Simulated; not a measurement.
# Timings for AlH3OF: PBE and B3LYP

AlH3OF has 6 atoms, and is taken here as neutral and with spin multiplicity 2. A geometry optimisation at the B3LYP/def2-SVP level (61 basis functions) needed 66 s, on 1 thread of an Arm Neoverse V1. Every run below took under five minutes.

Neighbour distances at the start: O–F 1.34 Å, Al–H 1.61 Å, O–H 0.98 Å. No bond of normal length joins AlH2 and HOF, which come within 2.88 Å. Geometry optimisation, run with an electronic-structure code. Settings: def2-SVP (61 functions); unrestricted. B3LYP took 66 s on 1 thread of an Arm Neoverse V1. Result: energy −419.14133 hartree, dipole 0.91 D.

Neighbour distances at the start: O–F 1.35 Å, Al–H 1.62 Å, O–H 0.98 Å. No bond of normal length joins AlH2 and HOF, which come within 2.88 Å. Geometry optimisation, run with an electronic-structure code. Settings: def2-SVP (61 functions); unrestricted. PBE took 58 s on 1 thread of an Arm Neoverse V1. Result: energy −418.79939 hartree, dipole 0.91 D.

The B3LYP run was launched with `dft run input.yaml --threads 1 --pin off --max-ram 2048MiB --backend cpu --events-out ev --progress --plain --runs-dir out`.

Each time is the wall time of a single run on a shared host, where other jobs can slow it. The program was a development build of December 2026, and later builds may differ in speed. Unless noted, its times include a search for a lower state from other starts. Results belong to these settings; their convergence is not shown here.
